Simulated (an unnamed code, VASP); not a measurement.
# Timings for NbCu: PBE, B3LYP and more

The system is a crystal of composition NbCu. A relaxation of cell and atoms at the B3LYP level (2 atoms, 5×5×5 k mesh) finished in 45 s in the unnamed code, on 2 threads of an Arm Neoverse V1.

Starting cell: 2 atoms, space group Fm-3m, edges of 3.624 Å, angles of 60°, 16.82 Å³ per atom. Relaxations of cell and atoms, run with the unnamed code. Settings: no spin polarisation.

| Method | Basis | k mesh | Relaxed volume (Å³/atom) | Gap (eV) | Wall time | Hardware | Notes |
| --- | --- | --- | --- | --- | --- | --- | --- |
| LDA | PAW, 420 eV | 9×9×9 | 15.76 | none | 4.6 s | 2 threads, Arm Neoverse V2 | also fields on a grid |
| r²SCAN | PAW, 500 eV | 9×9×9 | 16.48 | none | 13 s | 2 threads, Arm Neoverse V2 |  |
| HF | PAW, 420 eV | 5×5×5 | 17.43 | none | 90 s | 2 threads, Intel Xeon Platinum 8259CL (Cascade Lake) |  |
| B3LYP | PAW, 420 eV | 5×5×5 | 17.07 | none | 45 s | 2 threads, Arm Neoverse V1 |  |
| HSE06 | PAW, 420 eV | 5×5×5 | 16.46 | none | 78 s | 2 threads, Intel Xeon Platinum 8259CL (Cascade Lake) | also fields on a grid |
| PBE0 | PAW, 420 eV | 5×5×5 | 16.42 | none | 71 s | 2 threads, Intel Xeon Platinum 8259CL (Cascade Lake) |  |

No ratio to LDA is drawn for the higher levels, since the runs differ in hardware or settings.

The cell is the same as at the start above. Single points, run with VASP 6.6.1. Settings: plane waves to 520 eV with PAW (Cu, Nb_sv); no spin polarisation.

| Method | k mesh | Gap (eV) | Pressure (GPa) |
| --- | --- | --- | --- |
| PBE | 9×9×9 | none | 0.0 |
| HF | 5×5×5 | none | 4.4 |
| r²SCAN50 | 5×5×5 | none | −7.5 |

The B3LYP run was launched with `dft run input.yaml --threads 2 --pin off --max-ram 5632MiB --backend cpu --events-out ev --progress --plain --runs-dir out`.

Times are wall-clock times, each measured once on a shared host, where other jobs can slow it. The unnamed code was a development build of December 2026, and later builds may differ in speed. The results hold for the settings shown, and need not be converged.
